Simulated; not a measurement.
# The cost of calculations on C2H8AsN

C2H8AsN has 12 atoms, and is taken here with a charge of −1 and with spin multiplicity 2. A run at the PBE0-D4/def2-TZVPD level (237 basis functions) took 20 s, on 4 threads of an Arm Neoverse N1, building on an earlier run.

Neighbour distances: As–N 1.87 Å, C–N 1.45 Å, As–H 1.53 to 1.55 Å, C–H 1.10 to 1.11 Å. Single points, computed with an electronic-structure code. Settings: def2-TZVPD (237 functions); unrestricted; no search from other starts; started from an earlier run. Hardware for each run: 4 threads of an Arm Neoverse N1.

| Method | Energy (hartree) | Wall time |
| --- | --- | --- |
| PBE-D4 | −2371.13302 | 12 s |
| r²SCAN-D4 | −2371.54664 | 24 s |
| PBE0-D4 | −2371.20807 | 20 s |

No ratio to PBE-D4 is drawn for r²SCAN-D4 or PBE0-D4, because of a start from an earlier run. The highest filled level lies above zero in at least one run, where the extra charge is then held only by the finite basis.

The PBE0-D4 run was launched with `dft run in.yaml --threads 4 --pin off --events-out ev --progress --plain --max-ram 3916MiB`.

Each time is the wall time of a single run on a shared host, where other jobs can slow it. The times of the program are those of a development build of December 2026. Results belong to these settings; their convergence is not shown here.
